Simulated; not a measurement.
# How long does CCSD(T) take for CH5AsOSe?

CH5AsOSe (SMILES CO[AsH][SeH]) has 9 atoms, and is taken here as neutral and with spin multiplicity 1. A run at the CCSD(T)/def2-TZVPP level (228 basis functions) finished in 3.7 min, on 4 threads of an Arm Neoverse V2. Every run below took under five minutes.

Neighbour distances include: As–Se 2.38 Å, As–O 1.79 Å, C–O 1.41 Å, Se–H 1.47 Å. Single points, run with an electronic-structure code. Each one ran with 4 threads of an Arm Neoverse V2.

| Method | Basis | Energy (hartree) | Correlation energy (hartree) | HOMO–LUMO gap (eV) | Dipole (D) | Wall time | Notes |
| --- | --- | --- | --- | --- | --- | --- | --- |
| LDA | def2-TZVPP (228 functions) | −4746.19713 | – | 4.33 | – | 1.1 s |  |
| BLYP-D4 | def2-TZVPP (228 functions) | −4753.89614 | – | 4.35 | – | 2.1 s |  |
| B97M-V | def2-TZVPP (228 functions) | −4752.95619 | – | 5.01 | – | 11 s |  |
| r²SCAN-D4 | def2-TZVPP (228 functions) | −4753.75009 | – | 4.85 | 1.36 | 5.5 s | also forces |
| HSE06-D4 | def2-TZVPP (228 functions) | −4753.14847 | – | 5.61 | – | 3.8 s |  |
| PBE0-D4 | def2-TZVPP (228 functions) | −4753.14978 | – | 6.37 | – | 3.6 s |  |
| r²SCANh-D4 | def2-TZVPP (228 functions) | −4753.73368 | – | 5.56 | – | 6.0 s |  |
| B2PLYP | def2-TZVPP (228 functions) | −4752.99028 | – | – | – | 6.0 s | 20 frozen orbitals |
| MP2 | cc-pVTZ-DK (216 functions) | −4803.74878 | −0.85974 | – | – | 9.5 s | 20 frozen orbitals; also forces |
| RPA@PBE | def2-TZVPP (228 functions) | −4751.17281 | −1.49955 | – | – | 4.9 s | 20 frozen orbitals |
| CCSD(T) | def2-TZVPP (228 functions) | −4750.76500 | −1.02121 | – | – | 3.7 min | 20 frozen orbitals |

At the same numerical settings on the same kind of machine, B2PLYP/def2-TZVPP took about 5.2 times as long as LDA/def2-TZVPP, RPA@PBE/def2-TZVPP about 4.2 times and CCSD(T)/def2-TZVPP about 190 times. No ratio to LDA/def2-TZVPP is drawn for r²SCAN-D4/def2-TZVPP or MP2/cc-pVTZ-DK, since the runs differ in settings.

The CCSD(T)/def2-TZVPP run was launched with `dft run in.yaml --threads 4 --pin off --events-out ev --progress --plain --max-ram 10444MiB`.

Times are wall-clock times, each measured once on a shared host, where other jobs can slow it. The times of the program are those of a development build of December 2026. Unless noted, its times include a search for a lower state from other starts. The results hold for the settings shown, and need not be converged.
